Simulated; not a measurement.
# GeSiNH4Cl2F at 8 levels of theory: results, times and hardware

GeSiNH4Cl2F (SMILES F[SiH](Cl)[NH][GeH2][Cl]) has 10 atoms, and is taken here as neutral and with spin multiplicity 1. A run at the CCSD(T)/def2-TZVPP level (292 basis functions) took 10 s, on one NVIDIA H100 GPU and 2 threads of an AMD EPYC 7R13 (Zen 3). Every run below took under a minute.

Neighbour distances include: Ge–Cl 2.16 Å, Ge–N 1.83 Å, Si–Cl 2.04 Å, Si–F 1.59 Å. Single points, run with an electronic-structure code. Each run used one NVIDIA H100 GPU and 2 threads of an AMD EPYC 7R13 (Zen 3).

| Method | Basis | Energy (hartree) | Correlation energy (hartree) | HOMO–LUMO gap (eV) | Dipole (D) | Wall time | Notes |
| --- | --- | --- | --- | --- | --- | --- | --- |
| PBE-D4 | def2-TZVPP (292 functions) | −3443.22119 | – | 5.98 | 2.17 | 2.8 s | also forces |
| r²SCAN-D4 | def2-TZVPP (292 functions) | −3444.06059 | – | 6.65 | 2.26 | 3.2 s | also forces |
| PBE0-D4 | def2-TZVPP (292 functions) | −3443.38448 | – | 8.37 | – | 3.9 s |  |
| ωB97M-V | def2-TZVPP (292 functions) | −3443.99877 | – | 12.55 | 2.26 | 7.5 s | also forces |
| ωB97X-V | def2-TZVPP (292 functions) | −3443.80089 | – | 12.93 | – | 6.0 s |  |
| B2PLYP | def2-TZVPP (292 functions) | −3443.38100 | – | – | – | 3.7 s | 26 frozen orbitals |
| MP2 | def2-QZVPP (533 functions) | −3441.49450 | −1.55709 | – | – | 6.5 s | 26 frozen orbitals |
| CCSD(T) | def2-TZVPP (292 functions) | −3441.15288 | −1.30020 | – | – | 10 s | 26 frozen orbitals |

No ratio to PBE-D4/def2-TZVPP is drawn for the higher levels, because of different settings or a GPU on a shared host.

The CCSD(T)/def2-TZVPP run was launched with `dft run in.yaml --threads 2 --pin off --events-out ev --progress --plain --max-ram 22528MiB --backend cuda --devices 0, --max-vram 18GiB`.

Each time is the wall time of a single run on a host shared with other jobs, which makes it rough. Other jobs may have used the GPU too. The program was a development build of December 2026, and later builds may differ in speed. Unless noted, its times include a search for a lower state from other starts. The results hold for the settings shown, and need not be converged.
